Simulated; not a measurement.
# C3H11PSSi: results and run times by method

C3H11PSSi (SMILES CSCC[SiH2]P) has 17 atoms, and is taken here as neutral and with spin multiplicity 1. A run at the CCSD(T)/def2-SVP level (151 basis functions) took 26 s, on 4 threads of an Arm Neoverse V1. Every run below took under a minute.

Neighbour distances include: Si–P 2.27 Å, C–S 1.80 to 1.82 Å, Si–C 1.90 Å, C–C 1.52 Å. Single points, run with an electronic-structure code. Each one ran with 4 threads of an Arm Neoverse V1.

| Method | Basis | Energy (hartree) | Correlation energy (hartree) | Wall time | Notes |
| --- | --- | --- | --- | --- | --- |
| MP2 | def2-TZVPP (373 functions) | −1148.27979 | −0.99275 | 12 s | 18 frozen orbitals |
| CCSD(T) | def2-SVP (151 functions) | −1147.70702 | −0.91022 | 26 s | 18 frozen orbitals |

No ratio is drawn from the two times, since the runs differ in settings.

Another geometry was used too. Neighbour distances include: Si–P 2.24 Å, C–S 1.81 to 1.82 Å, Si–C 1.91 Å, C–C 1.52 Å. Single point, computed with an electronic-structure code. Settings: def2-SVP (151 functions); no search from other starts. r²SCAN-D4 took 2.2 s on 4 threads of an Arm Neoverse V1. Result: energy −1149.40974 hartree.

The CCSD(T)/def2-SVP run was launched with `dft run input.yaml --threads 4 --pin off --max-ram 7830MiB --events-out events.jsonl --progress --plain --runs-dir runs`.

Each time is the wall time of a single run on a host shared with other jobs, which makes it rough. The times of the program are those of a development build of December 2026. Unless noted, its times include a search for a lower state from other starts. Results belong to these settings; their convergence is not shown here.
